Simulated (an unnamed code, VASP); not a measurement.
# Nd: results and run times by method

The system is a crystal of composition Nd. A run at the r²SCAN level (3 atoms, 8×8×8 k mesh) needed 2.9 min in the unnamed code, on 2 threads of an Arm Neoverse V2.

Cell: 1 atom, space group Fm-3m, edges of 3.684 Å, angles of 60°, 35.35 Å³ per atom. Single point with populations, computed with VASP 6.6.1. Settings: plane waves to 520 eV with PAW (Nd); a 14×14×14 k mesh; spin-polarised; PBE. Result: no gap, pressure −0.6 GPa, net moment 4.18 μB.

Another cell: 3 atoms, space group Fm-3m, edges of 3.477, 4.917 and 6.022 Å, angles of 65.9°, 73.2° and 90°, 29.72 Å³ per atom. Single point with forces and stress, computed with the unnamed code. Settings: plane waves to 500 eV with PAW; an 8×8×8 k mesh; no spin polarisation. r²SCAN took 2.9 min on 2 threads of an Arm Neoverse V2. Result: no gap, pressure −1.8 GPa.

The r²SCAN run was launched with `dft run input.yaml --threads 2 --pin off --max-ram 6144MiB --backend cpu --events-out ev --progress --plain --runs-dir out`.

Each time is the wall time of a single run on a host shared with other jobs, which makes it rough. The times of the unnamed code are those of a development build of December 2026. Some runs may not have reached the lowest state. The results hold for the settings shown, and need not be converged.
